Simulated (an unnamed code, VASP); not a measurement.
# What r²SCAN cost for BaRe2

The system is a crystal of composition BaRe2. A relaxation of cell and atoms at the r²SCAN level (3 atoms, 5×5×5 k mesh) finished in 46 s in the unnamed code, on 1 thread of an Intel Xeon 6975P-C (Granite Rapids).

Starting cell: 3 atoms, space group P6/mmm, edges of 4.623, 4.623 and 3.964 Å, angles of 90°, 90° and 120°, 24.46 Å³ per atom. Relaxation of cell and atoms, run with the unnamed code. Settings: plane waves to 500 eV with PAW; a 5×5×5 k mesh; no spin polarisation. r²SCAN took 46 s on 1 thread of an Intel Xeon 6975P-C (Granite Rapids). Result: relaxed volume 27.81 Å³/atom, no gap.

Another cell: 3 atoms, space group P6/mmm, edges of 4.112, 4.112 and 5.346 Å, angles of 90°, 90° and 120°, 26.10 Å³ per atom. Single point with forces and stress, run with VASP 6.6.1. Settings: plane waves to 560 eV with PAW (Ba_sv, Re_sv_GW); a 5×5×5 k mesh; no spin polarisation; LDA. Result: no gap, pressure 0.4 GPa.

The r²SCAN run was launched with `dft run input.yaml --threads 1 --pin off --max-ram 2560MiB --backend cpu --events-out ev --progress --plain --runs-dir out`.

Times are wall-clock times, each measured once on a host shared with other jobs, which makes it rough. The times of the unnamed code are those of a development build of December 2026. The results hold for the settings shown, and need not be converged.
